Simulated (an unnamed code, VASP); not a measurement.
# What HSE06 cost for In7Al5Sb5As7

The system is an interface cell of composition In7Al5Sb5As7. A run at the HSE06 level (24 atoms, 4×4×1 k mesh) took 52 s in the unnamed code, on one NVIDIA GB300 GPU and 8 threads of an Arm Neoverse V2.

Cell: 24 atoms, edges of 4.304, 4.304 and 36.792 Å, angles of 90°. Single points with forces, populations and analysis of states, computed with the unnamed code. Settings: a 4×4×1 k mesh; no spin polarisation. Each run used one NVIDIA GB300 GPU and 8 threads of an Arm Neoverse V2.

| Method | Basis | Gap (eV) | Largest force (eV/Å) | Wall time |
| --- | --- | --- | --- | --- |
| r²SCAN | PAW, 500 eV | 0.49 | 0.068 | 5.0 s |
| HSE06 | PAW, 420 eV | 0.73 | 0.047 | 52 s |

No cost ratio is given, since the runs differ in settings.

Another structure of this composition: 24 atoms, edges of 4.304, 4.304 and 36.830 Å, angles of 90°. Single point with forces, stress and fields on a grid, run with VASP 6.6.1. Settings: plane waves to 400 eV with PAW (Al, As, In_d, Sb); a 6×6×1 k mesh; no spin polarisation. PBEsol result: gap 0.26 eV, largest force 1.197 eV/Å.

The forces show that the atoms are well away from equilibrium.

Each time is the wall time of a single run on a shared host, where other jobs can slow it. Other jobs may have used the GPU too. The times of the unnamed code are those of a development build of December 2026. Gaps lie between the cell's highest filled and lowest empty level on the k mesh. Results belong to these settings; their convergence is not shown here.
